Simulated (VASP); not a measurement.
# How long does r²SCAN take for Mg3V2O8?

The system is a periodic cell of composition Mg3V2O8. A run at the r²SCAN level (26 atoms, 4×4×3 k mesh) finished in 39 min in VASP, with 1 MPI rank on an AMD EPYC 7R13 (Zen 3).

Cell: 26 atoms, space group Cmce, edges of 6.477, 6.477 and 8.293 Å, angles of 90°, 90° and 124.5°, 11.03 Å³ per atom. Single points with forces, stress and field gradients, computed with VASP 6.6.1. Settings: plane waves to 520 eV with PAW (Mg, O, V_sv); a 4×4×3 k mesh; no spin polarisation.

| Method | Gap (eV) | Pressure (GPa) | Largest force (eV/Å) | Wall time | Hardware |
| --- | --- | --- | --- | --- | --- |
| PBE | 3.28 | 3.9 | 0.104 | 10 min | 1 MPI rank, AMD EPYC 9R45 (Zen 5) |
| r²SCAN | 3.63 | −1.1 | 0.140 | 39 min | 1 MPI rank, AMD EPYC 7R13 (Zen 3) |

No cost ratio is given, since the runs differ in hardware and settings. The gap is 0.35 eV wider with r²SCAN than with PBE. The time of r²SCAN includes a first step with PBE, which took 10 min.

Each step of the r²SCAN run was launched with `mpirun -np 1 vasp_std > vasp.out`.

Times are wall-clock times, each measured once on a host shared with other jobs, which makes it rough. Gaps are read on the k mesh, which can miss the band edges. The results hold for the settings shown, and need not be converged.
